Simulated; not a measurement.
# C4H9FOSi2 at 4 levels of theory: results, times and hardware

C4H9FOSi2 (SMILES FC=C[SiH]1CC[SiH2]O1) has 17 atoms, and is taken here as neutral and with spin multiplicity 1. A run at the CCSD(T)/def2-SVP level (165 basis functions) finished in 1.7 min, on 2 threads of an Intel Xeon at 2.7 GHz.

Neighbour distances include: Si–O 1.69 Å, Si–C 1.86 to 1.91 Å, C–F 1.34 Å, C–C 1.33 to 1.56 Å. Single points, computed with an electronic-structure code. Hardware for each run: 2 threads of an Intel Xeon at 2.7 GHz.
- PBE0 (def2-SVPD, 246 functions; also forces): 14 s; energy −910.94777 hartree, HOMO–LUMO gap 7.29 eV, dipole 2.22 D
- MP2 (def2-TZVPP, 396 functions; 16 frozen orbitals): 30 s; energy −910.50010 hartree, correlation energy −1.37634 hartree
- CCSD(T) (def2-SVP, 165 functions; 16 frozen orbitals): 1.7 min; energy −909.71730 hartree, correlation energy −1.20078 hartree

No ratio to PBE0/def2-SVPD is drawn for MP2/def2-TZVPP or CCSD(T)/def2-SVP, since the runs differ in settings.

Another geometry was used too. Neighbour distances include: Si–O 1.64 Å, Si–C 1.88 to 1.91 Å, C–F 1.35 Å, C–C 1.32 to 1.54 Å. Single point, computed with an electronic-structure code. Settings: def2-SVP (165 functions); no search from other starts. r²SCAN-D4 took 3.6 s on 2 threads of an Intel Xeon at 2.7 GHz. Result: energy −911.29851 hartree.

The CCSD(T)/def2-SVP run was launched with `dft run input.yaml --threads 2 --pin off --max-ram 5220MiB --events-out events.jsonl --progress --plain --runs-dir runs`.

Times are wall-clock times, each measured once on a host shared with other jobs, which makes it rough. The program was a development build of December 2026, and later builds may differ in speed. Unless noted, its times include a search for a lower state from other starts. Results belong to these settings; their convergence is not shown here.
